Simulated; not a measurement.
# What r²SCAN and MP2 cost for C3H3NO2

C3H3NO2 (SMILES N#CCC(=O)O) has 9 atoms, and is taken here as neutral and with spin multiplicity 1. A run at the MP2/def2-TZVPP level (228 basis functions) needed 3.6 s, on 2 threads of an Arm Neoverse V2. Every run below took under ten seconds.

Neighbour distances include: C–O 1.20 to 1.34 Å, C–N 1.16 Å, C–C 1.46 to 1.53 Å, O–H 0.97 Å. Single points, run with an electronic-structure code. Hardware for each run: 2 threads of an Arm Neoverse V2.
- PBE0 (def2-TZVPD, 255 functions; also forces): 6.9 s; energy −321.09105 hartree, HOMO–LUMO gap 8.27 eV, dipole 5.01 D
- MP2 (def2-TZVPP, 228 functions; 6 frozen orbitals): 3.6 s; energy −320.78433 hartree, correlation energy −1.11930 hartree
- CCSD(T) (def2-SVP, 99 functions; 6 frozen orbitals): 7.2 s; energy −320.24643 hartree, correlation energy −0.96036 hartree

No ratio to PBE0/def2-TZVPD is drawn for MP2/def2-TZVPP or CCSD(T)/def2-SVP, since the runs differ in settings.

Another geometry was used too. Neighbour distances include: C–O 1.19 to 1.34 Å, C–N 1.14 Å, C–C 1.44 to 1.52 Å, O–H 0.97 Å. Single point, run with an electronic-structure code. Settings: def2-SVP (99 functions); no search from other starts. r²SCAN-D4 took 1.2 s on 2 threads of an Arm Neoverse V2. Result: energy −320.90486 hartree.

The MP2/def2-TZVPP run was launched with `dft run input.yaml --threads 2 --pin off --max-ram 4350MiB --events-out events.jsonl --progress --plain --runs-dir runs`.

Times are wall-clock times, each measured once on a shared host, where other jobs can slow it. The program was a development build of December 2026, and later builds may differ in speed. Unless noted, its times include a search for a lower state from other starts. Results belong to these settings; their convergence is not shown here.
